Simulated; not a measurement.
Al2SiH5F at 4 levels of theory: results, times and hardware

Al2SiH5F (SMILES [F][AlH][AlH][SiH3]) has 9 atoms, and is taken here as neutral and with spin multiplicity 1. A run at the CCSD(T)/def2-SVP level (93 basis functions) took 11 s, on 1 thread of an Intel Xeon at 2.5 GHz (Skylake/Cascade Lake). Every run below took under a minute.

Neighbour distances include: Al–Si 2.48 Å, Al–Al 2.59 Å, Al–F 1.69 Å, Si–H 1.51 Å. Single points, computed with an electronic-structure code. Hardware for each run: 1 thread of an Intel Xeon at 2.5 GHz (Skylake/Cascade Lake).

Method   Basis                       Energy (hartree)  Correlation energy (hartree)  HOMO–LUMO gap (eV)  Dipole (D)  Wall time  Notes
PBE0     def2-TZVPD (214 functions)  −876.86123        –                             4.40                1.60        26 s       also forces
MP2      def2-TZVPP (227 functions)  −875.76898        −0.52902                      –                   –           18 s       16 frozen orbitals
CCSD(T)  def2-SVP (93 functions)     −875.30815        −0.47093                      –                   –           11 s       16 frozen orbitals

No ratio to PBE0/def2-TZVPD is drawn for MP2/def2-TZVPP or CCSD(T)/def2-SVP, since the runs differ in settings.

Another geometry was used too. Neighbour distances include: Al–Si 2.44 Å, Al–Al 2.51 Å, Al–F 1.66 Å, Si–H 1.48 to 1.49 Å. Single point, computed with an electronic-structure code. Settings: def2-SVP (93 functions); no search from other starts. r²SCAN-D4 took 4.8 s on 1 thread of an Intel Xeon at 2.5 GHz (Skylake/Cascade Lake). Result: energy −876.76222 hartree.

The CCSD(T)/def2-SVP run was launched with:
    dft run input.yaml --threads 1 --pin off --max-ram 2610MiB --events-out events.jsonl --progress --plain --runs-dir runs

Times are wall-clock times, each measured once on a host shared with other jobs, which makes it rough. The program was a development build of December 2026, and later builds may differ in speed. Unless noted, its times include a search for a lower state from other starts. Results belong to these settings; their convergence is not shown here.
